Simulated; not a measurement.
# CH8O2Si at 12 levels of theory: results, times and hardware

CH8O2Si has 12 atoms, and is taken here as neutral and with spin multiplicity 1. A run at the CCSD(T)/def2-TZVPP level (247 basis functions) took 2.5 min, on 4 threads of an Intel Xeon at 2.5 GHz. Every run below took under five minutes.

Neighbour distances: Si–O 1.64 Å, Si–H 1.48 Å, O–H 0.96 Å, C–H 1.09 Å. No bond of normal length joins SiH4O2 and CH4, which come within 2.86 Å. The geometry need not be a minimum. Single points, run with an electronic-structure code. Each one ran with 4 threads of an Intel Xeon at 2.5 GHz.

| Method | Basis | Energy (hartree) | Correlation energy (hartree) | HOMO–LUMO gap (eV) | Wall time | Notes |
| --- | --- | --- | --- | --- | --- | --- |
| BLYP-D4 | def2-TZVPP (247 functions) | −483.00354 | – | – | 3.5 s |  |
| PBE-D4 | def2-TZVPP (247 functions) | −482.67397 | – | – | 3.2 s |  |
| B97M-V | def2-TZVPP (247 functions) | −482.93095 | – | – | 12 s |  |
| r²SCAN-D4 | def2-TZVPP (247 functions) | −482.92396 | – | – | 5.5 s |  |
| HF | STO-3G (32 functions) | −475.35315 | – | – | 0.56 s |  |
| B3LYP-D4 | def2-TZVPP (247 functions) | −483.09556 | – | – | 5.5 s |  |
| PBE0-D4 | def2-TZVPP (247 functions) | −482.71547 | – | 9.36 | 5.5 s |  |
| ωB97M-V | def2-TZVPP (247 functions) | −482.94548 | – | – | 12 s |  |
| PBE-QIDH | def2-TZVPP (247 functions) | −482.60778 | – | – | 9.5 s | 8 frozen orbitals |
| MP2 | def2-QZVPP (481 functions) | −482.27803 | −0.87190 | – | 42 s | 8 frozen orbitals |
| RPA@PBE | def2-TZVPP (247 functions) | −482.67194 | −1.33435 | – | 9.6 s | 8 frozen orbitals |
| CCSD(T) | def2-TZVPP (247 functions) | −482.26339 | −0.87671 | – | 2.5 min | 8 frozen orbitals |

With matching settings and hardware, PBE-QIDH/def2-TZVPP took about 3.0 times as long as PBE-D4/def2-TZVPP, RPA@PBE/def2-TZVPP about 3.0 times and CCSD(T)/def2-TZVPP about 46 times. No ratio to PBE-D4/def2-TZVPP is drawn for MP2/def2-QZVPP, since the runs differ in settings.

The CCSD(T)/def2-TZVPP run was launched with `dft run in.yaml --threads 4 --pin off --events-out ev --progress --plain --max-ram 9574MiB`.

Times are wall-clock times, each measured once on a host shared with other jobs, which makes it rough. The program was a development build of December 2026, and later builds may differ in speed. Unless noted, its times include a search for a lower state from other starts. The results hold for the settings shown, and need not be converged.
